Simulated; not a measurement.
# What r²SCAN and CCSD(T) cost for C4H4Zn

C4H4Zn (SMILES C=CC#[C][ZnH]) has 9 atoms, and is taken here as neutral and with spin multiplicity 1. A run at the CCSD(T)/def2-SVP level (107 basis functions) took 32 s, on 2 threads of an Intel Xeon at 2.5 GHz (Skylake/Cascade Lake). Every run below took under a minute.

Neighbour distances: Zn–C 1.89 Å, C–C 1.23 to 1.42 Å, Zn–H 1.53 Å, C–H 1.09 to 1.10 Å. Single points, computed with an electronic-structure code. Each one ran with 2 threads of an Intel Xeon at 2.5 GHz (Skylake/Cascade Lake).

| Method | Basis | Energy (hartree) | Correlation energy (hartree) | HOMO–LUMO gap (eV) | Dipole (D) | Wall time | Notes |
| --- | --- | --- | --- | --- | --- | --- | --- |
| PBE0 | def2-TZVPD (235 functions) | −1933.74658 | – | 5.51 | 0.59 | 23 s | also forces |
| MP2 | def2-TZVPP (244 functions) | −1933.03240 | −1.46012 | – | – | 21 s | 9 frozen orbitals |
| CCSD(T) | def2-SVP (107 functions) | −1932.08185 | −0.92626 | – | – | 32 s | 9 frozen orbitals |

No ratio to PBE0/def2-TZVPD is drawn for MP2/def2-TZVPP or CCSD(T)/def2-SVP, since the runs differ in settings.

Another geometry was used too. Neighbour distances: Zn–C 1.92 Å, C–C 1.21 to 1.41 Å, Zn–H 1.49 Å, C–H 1.08 Å. Single point, computed with an electronic-structure code. Settings: def2-SVP (107 functions); no search from other starts. r²SCAN-D4 took 3.6 s on 2 threads of an Intel Xeon at 2.5 GHz (Skylake/Cascade Lake). Result: energy −1933.64793 hartree, HOMO–LUMO gap 4.29 eV.

The CCSD(T)/def2-SVP run was launched with `dft run input.yaml --threads 2 --pin off --max-ram 4350MiB --events-out events.jsonl --progress --plain --runs-dir runs`.

Each time is the wall time of a single run on a host shared with other jobs, which makes it rough. The times of the program are those of a development build of December 2026. Unless noted, its times include a search for a lower state from other starts. The results hold for the settings shown, and need not be converged.
